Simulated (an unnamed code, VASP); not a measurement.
# Timings for NaMg11F24: PBE and r²SCAN

The system is a supercell of composition NaMg11F24. A run at the r²SCAN level (36 atoms, 3×3×2 k mesh) needed 6.8 min in VASP, on one NVIDIA H100 GPU and 4 MPI ranks on an AMD EPYC 7R13 (Zen 3).

Cell: 36 atoms, edges of 6.541, 6.541 and 9.156 Å, angles of 90°, 10.88 Å³ per atom. Single point with forces, stress, populations and field gradients, run with VASP 6.6.1. Settings: plane waves to 580 eV with PAW (F, Mg, Na_pv); a 3×3×2 k mesh; spin-polarised. r²SCAN took 6.8 min on one NVIDIA H100 GPU and 4 MPI ranks on an AMD EPYC 7R13 (Zen 3). Result: no gap, pressure 0.9 GPa, largest force 0.172 eV/Å, net moment 0.97 μB.

The time of r²SCAN includes a first step with PBE, which took 3.7 min.

Starting cell: 36 atoms, edges of 6.541, 6.541 and 9.156 Å, angles of 90°, 10.88 Å³ per atom. Its atoms' positions may differ from those above. Relaxation of the atoms, computed with the unnamed code. Further output: populations and field gradients. Settings: plane waves to 420 eV with PAW; a 3×3×2 k mesh; spin-polarised; PBE. Result: no gap, net moment 0.89 μB.

Each step of the r²SCAN run was launched with `mpirun -np 4 vasp_std > vasp.out`.

Times are wall-clock times, each measured once on a shared host, where other jobs can slow it. Other jobs may have used the GPU too. The unnamed code was a development build of December 2026. Results belong to these settings; their convergence is not shown here.
